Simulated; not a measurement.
How long does CCSD(T) take for Si3H7OF?

Si3H7OF (SMILES F[SiH]([SiH3])O[SiH3]) has 12 atoms, and is taken here as neutral and with spin multiplicity 1. A run at the CCSD(T)/def2-TZVPP level (286 basis functions) needed 4.6 min, on 4 threads of an Arm Neoverse V1.

Neighbour distances: Si–Si 2.35 Å, Si–F 1.60 Å, Si–O 1.62 to 1.64 Å, Si–H 1.48 to 1.49 Å. Single points, computed with an electronic-structure code. Each one ran with 4 threads of an Arm Neoverse V1.

Method      Basis                       Energy (hartree)  Correlation energy (hartree)  HOMO–LUMO gap (eV)  Dipole (D)  Wall time  Notes
LDA         def2-TZVPP (286 functions)  −1043.29350       –                             5.41                –           1.6 s
revPBE-D4   def2-TZVPP (286 functions)  −1047.77863       –                             5.67                –           2.6 s
B97M-V      def2-TZVPP (286 functions)  −1047.72648       –                             6.05                –           12 s
r²SCAN-D4   def2-TZVPP (286 functions)  −1047.84980       –                             6.17                1.18        6.0 s      also forces
HSE06-D4    def2-TZVPP (286 functions)  −1047.43573       –                             6.90                –           4.7 s
PBE0-D4     def2-TZVPP (286 functions)  −1047.46416       –                             7.67                –           4.3 s
r²SCANh-D4  def2-TZVPP (286 functions)  −1047.83606       –                             6.92                –           7.5 s
PBE-QIDH    def2-TZVPP (286 functions)  −1047.18559       –                             –                   –           8.0 s      17 frozen orbitals
MP2         def2-QZVPP (534 functions)  −1046.41329       −0.92470                      –                   –           30 s       17 frozen orbitals
RPA@PBE     def2-TZVPP (286 functions)  −1046.83312       −1.46034                      –                   –           7.5 s      17 frozen orbitals
CCSD(T)     def2-TZVPP (286 functions)  −1046.38985       −0.93821                      –                   –           4.6 min    17 frozen orbitals

On like hardware and at like settings, PBE-QIDH/def2-TZVPP took about 4.9 times as long as LDA/def2-TZVPP, RPA@PBE/def2-TZVPP about 4.6 times and CCSD(T)/def2-TZVPP about 170 times. No ratio to LDA/def2-TZVPP is drawn for r²SCAN-D4/def2-TZVPP or MP2/def2-QZVPP, since the runs differ in settings.

The CCSD(T)/def2-TZVPP run was launched with:
    dft run in.yaml --threads 4 --pin off --events-out ev --progress --plain --max-ram 10444MiB

Each time is the wall time of a single run on a shared host, where other jobs can slow it. The times of the program are those of a development build of December 2026. Unless noted, its times include a search for a lower state from other starts. The results hold for the settings shown, and need not be converged.
